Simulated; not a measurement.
C4H8Na: results and run times by method

C4H8Na has 13 atoms, and is taken here with a charge of +1 and with spin multiplicity 1. A run at the r²SCAN-D4/def2-SVP level (111 basis functions) needed 4.2 s, on 2 threads of an Intel Xeon at 2.5 GHz (Skylake/Cascade Lake). Every run below took under ten seconds.

Neighbour distances: Na–C 2.76 to 2.77 Å, C–C 1.49 to 1.51 Å, Na–H 2.15 to 2.39 Å, C–H 1.08 to 1.11 Å. Single points, run with an electronic-structure code. Each one ran with 2 threads of an Intel Xeon at 2.5 GHz (Skylake/Cascade Lake).

Method     Basis                     Energy (hartree)  Wall time  Notes
r²SCAN-D4  def2-SVP (111 functions)  −319.00527        4.2 s      no search from other starts
HF         STO-3G (37 functions)     −314.04014        0.80 s

No cost ratio is given, since the runs differ in settings.

The r²SCAN-D4/def2-SVP run was launched with:
    dft run input.yaml --threads 2 --pin off --max-ram 4350MiB --events-out events.jsonl --progress --plain --runs-dir runs

Times are wall-clock times, each measured once on a host shared with other jobs, which makes it rough. The program was a development build of December 2026, and later builds may differ in speed. Unless noted, its times include a search for a lower state from other starts. Results belong to these settings; their convergence is not shown here.
